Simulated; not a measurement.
Al2H2Br2Cl2 at 3 levels of theory: results, times and hardware

Al2H2Br2Cl2 has 8 atoms, and is taken here as neutral and with spin multiplicity 1. A geometry optimisation at the PBE0-D4/def2-TZVP level (256 basis functions) took 3.5 min, on 4 threads of an Arm Neoverse V1. Every run below took under five minutes.

Neighbour distances: Al–Br 2.45 to 2.46 Å, Al–Cl 2.01 Å, Al–Al 2.94 Å, Al–H 1.52 Å. Single points, computed with an electronic-structure code. Each one ran with 2 threads of an Arm Neoverse V2.

Method     Basis                     Energy (hartree)  HOMO–LUMO gap (eV)  Wall time  Notes
r²SCAN-D4  def2-SVP (146 functions)  −6553.87950       7.04                5.1 s      no search from other starts
HF         STO-3G (74 functions)     −6478.07369       –                   0.73 s

No ratio is drawn from the two times, since the runs differ in settings.

The starting geometry is the same as above. Geometry optimisation, run with an electronic-structure code. Settings: def2-TZVP (256 functions). PBE0-D4 took 3.5 min on 4 threads of an Arm Neoverse V1. Result: energy −6554.00686 hartree, dipole 1.78 D.

The PBE0-D4/def2-TZVP run was launched with:
    dft run in.yaml --threads 4 --pin off --events-out ev --progress --plain --max-ram 11315MiB

Times are wall-clock times, each measured once on a shared host, where other jobs can slow it. The program was a development build of December 2026, and later builds may differ in speed. Unless noted, its times include a search for a lower state from other starts. The results hold for the settings shown, and need not be converged.
